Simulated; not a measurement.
# Timings for C5H12MoO3: PBE, RPA@PBE and more

C5H12MoO3 has 21 atoms, and is taken here as neutral and with spin multiplicity 1. A run at the RPA@PBE/def2-TZVP level (360 basis functions) needed 30 s, on 4 threads of an Arm Neoverse V1, building on an earlier run. Every run below took under a minute.

Neighbour distances include: Mo–O 1.89 to 1.91 Å, Mo–C 1.72 Å, C–C 1.49 to 1.54 Å, O–H 0.97 Å. Single points, computed with an electronic-structure code. Settings: def2-TZVP (360 functions); no search from other starts; core potential; started from an earlier run. Each one ran with 4 threads of an Arm Neoverse V1.

| Method | Energy (hartree) | Correlation energy (hartree) | HOMO–LUMO gap (eV) | Dipole (D) | Wall time | Notes |
| --- | --- | --- | --- | --- | --- | --- |
| BLYP-D4 | −491.79139 | – | 3.53 | – | 8.5 s |  |
| PBE-D4 | −491.45394 | – | 3.57 | 1.46 | 9.5 s | also forces |
| r²SCAN-D4 | −491.72058 | – | 3.89 | – | 16 s |  |
| HF | −488.62573 | – | 11.04 | – | 17 s |  |
| B3LYP-D4 | −491.96087 | – | 5.25 | – | 15 s |  |
| PBE0-D4 | −491.41191 | – | 5.72 | – | 19 s |  |
| MP2 | −490.72172 | −2.09597 | – | – | 23 s | 8 frozen orbitals |
| RPA@PBE | −491.64028 | −3.13941 | – | – | 30 s | 8 frozen orbitals |

No ratio to PBE-D4 is drawn for the higher levels, since the runs differ in settings.

The RPA@PBE run was launched with `dft run in.yaml --threads 4 --pin off --events-out ev --progress --plain --max-ram 4787MiB`.

Each time is the wall time of a single run on a shared host, where other jobs can slow it. The times of the program are those of a development build of December 2026. Results belong to these settings; their convergence is not shown here.
